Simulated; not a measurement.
# The cost of calculations on C2H2OSn

C2H2OSn has 6 atoms, and is taken here with a charge of +1 and with spin multiplicity 2. A run at the r²SCAN-D4/def2-SVP level (78 basis functions) finished in 5.4 s, on 1 thread of an Arm Neoverse V1. Every run below took under ten seconds.

Neighbour distances: Sn–C 2.18 Å, C–O 1.31 to 1.42 Å, C–C 1.48 Å, C–H 1.09 Å. Single points, run with an electronic-structure code. Settings: unrestricted. Each run used 1 thread of an Arm Neoverse V1.

| Method | Basis | Energy (hartree) | Wall time | Notes |
| --- | --- | --- | --- | --- |
| r²SCAN-D4 | def2-SVP (78 functions) | −366.44725 | 5.4 s | no search from other starts; core potential |
| HF | STO-3G (44 functions) | −6112.83547 | 4.5 s |  |

No cost ratio is given, since the runs differ in settings.

The r²SCAN-D4/def2-SVP run was launched with `dft run input.yaml --threads 1 --pin off --max-ram 2610MiB --events-out events.jsonl --progress --plain --runs-dir runs`.

Each time is the wall time of a single run on a shared host, where other jobs can slow it. The times of the program are those of a development build of December 2026. Unless noted, its times include a search for a lower state from other starts. The results hold for the settings shown, and need not be converged.
